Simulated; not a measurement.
# How long does full CI take for MgBr?

MgBr has 2 atoms, and is taken here with a charge of +1 and with spin multiplicity 3, which need not be its ground state. A run at the full CI/STO-3G level (27 basis functions) needed 7.5 s, on 1 thread of an Intel Xeon at 2.5 GHz. Every run below took under a minute.

Neighbour distances: Mg–Br 2.83 Å. The geometry need not be a minimum. Single points, run with an electronic-structure code. Hardware for each run: 1 thread of an Intel Xeon at 2.5 GHz.

| Method | Basis | Energy (hartree) | Correlation energy (hartree) | Wall time | Notes |
| --- | --- | --- | --- | --- | --- |
| PBE | cc-pVDZ (45 functions) | −2773.37833 | – | 7.5 s | unrestricted |
| revPBE | cc-pVDZ (45 functions) | −2773.62876 | – | 10 s | unrestricted |
| r²SCAN | cc-pVDZ (45 functions) | −2773.84874 | – | 18 s | unrestricted; also forces |
| HF | cc-pVDZ (45 functions) | −2771.74547 | – | 6.5 s | unrestricted |
| B3LYP | cc-pVDZ (45 functions) | −2773.93990 | – | 4.9 s | unrestricted |
| BHLYP | cc-pVDZ (45 functions) | −2773.89276 | – | 8.0 s | unrestricted |
| PBE0 | cc-pVDZ (45 functions) | −2773.48899 | – | 6.0 s | unrestricted; also forces |
| B2PLYP | cc-pVDZ (45 functions) | −2773.35076 | – | 8.5 s | 19 frozen orbitals; unrestricted |
| MP2 | cc-pVDZ (45 functions) | −2771.85869 | −0.11321 | 12 s | 10 frozen orbitals; unrestricted; also forces |
| RPA@PBE | cc-pVDZ (45 functions) | −2771.93082 | −0.19974 | 20 s | 19 frozen orbitals; unrestricted |
| MRCISD+Q(4,4) | cc-pVDZ (45 functions) | −2771.86012 | – | 24 s | frozen core; restricted open-shell |
| CCSD(T) | cc-pVDZ (45 functions) | −2771.85954 | −0.11406 | 14 s | 19 frozen orbitals; unrestricted; also forces |
| CCSDT | STO-3G (27 functions) | −2741.62509 | −0.00181 | 6.0 s | 19 frozen orbitals; unrestricted |
| CCSDT(Q) | cc-pVDZ (45 functions) | −2771.85997 | −0.11450 | 20 s | 19 frozen orbitals; unrestricted |
| full CI | STO-3G (27 functions) | −2741.62497 | – | 7.5 s | 19 frozen orbitals; restricted open-shell |

No ratio to PBE/cc-pVDZ is drawn for the higher levels, because of different settings or searches for a lower state. CCSDT(Q)/cc-pVDZ lies 0.43 millihartree below CCSD(T)/cc-pVDZ. A busy host probably lengthened several of these runs.

The full CI/STO-3G run was launched with `dft run in.yaml --threads 1 --pin off --events-out ev --progress --plain --max-ram 2393MiB`.

Each time is the wall time of a single run on a shared host, where other jobs can slow it. The times of the program are those of a development build of December 2026. Unless noted, its times include a search for a lower state from other starts. Results belong to these settings; their convergence is not shown here.
